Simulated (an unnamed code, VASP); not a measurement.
# Ga2GeO4: results and run times by method

The system is a crystal of composition Ga2GeO4. A relaxation of cell and atoms at the r²SCAN+rVV10 level (7 atoms, 8×8×8 k mesh) finished in 49 s in the unnamed code, on 4 threads of an Arm Neoverse V1.

Starting cell: 7 atoms, space group I4/mmm, edges of 6.018 Å, angles of 143.4°, 143.4° and 52.8°, 11.01 Å³ per atom. Relaxation of cell and atoms, computed with the unnamed code. Settings: plane waves to 500 eV with PAW; an 8×8×8 k mesh; no spin polarisation. r²SCAN+rVV10 took 49 s on 4 threads of an Arm Neoverse V1. Result: relaxed volume 10.89 Å³/atom, no gap.

The cell is the same as at the start above. Single point with forces and stress, run with VASP 6.6.1. Settings: plane waves to 520 eV with PAW (Ga_d, Ge_d, O); an 8×8×8 k mesh; no spin polarisation; PBEsol. Result: no gap, pressure 0.1 GPa, largest force 0.005 eV/Å.

The r²SCAN+rVV10 run was launched with `dft run input.yaml --threads 4 --pin off --max-ram 4608MiB --backend cpu --events-out ev --progress --plain --runs-dir out`.

Times are wall-clock times, each measured once on a host shared with other jobs, which makes it rough. The times of the unnamed code are those of a development build of December 2026. The results hold for the settings shown, and need not be converged.
